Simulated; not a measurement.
MnF2 at 4 levels of theory: results, times and hardware

MnF2 has 3 atoms, and is taken here with a charge of −1 and with spin multiplicity 5, which need not be its ground state. A run at the CCSD(T)/def2-TZVPD level (128 basis functions) took 10 s, on 4 threads of an Arm Neoverse V2, building on an earlier run. Every run below took under a minute.

Neighbour distances: Mn–F 1.79 Å. Single points, run with an electronic-structure code. Settings: def2-TZVPD (128 functions); unrestricted. Hardware for each run: 4 threads of an Arm Neoverse V2.

Method     Energy (hartree)  Correlation energy (hartree)  Wall time  Notes
PBE-D4     −1350.51686       –                             1.1 s      no search from other starts; started from an earlier run
r²SCAN-D4  −1350.83518       –                             2.3 s      no search from other starts; started from an earlier run
PBE0-D4    −1350.52562       –                             1.7 s
CCSD(T)    −1349.85816       −0.94088                      10 s       7 frozen orbitals; no search from other starts; started from an earlier run

No ratio to PBE-D4 is drawn for r²SCAN-D4, PBE0-D4 or CCSD(T), because of different settings or a start from an earlier run. The highest filled level lies above zero in at least one run, where the extra charge is then held only by the finite basis. ⟨S²⟩ of the unrestricted determinant reaches 6.79, against 6.00 for a pure spin state.

The CCSD(T) run was launched with:
    dft run in.yaml --threads 4 --pin off --events-out ev --progress --plain --max-ram 3916MiB

Times are wall-clock times, each measured once on a host shared with other jobs, which makes it rough. The times of the program are those of a development build of December 2026. Unless noted, its times include a search for a lower state from other starts. The results hold for the settings shown, and need not be converged.
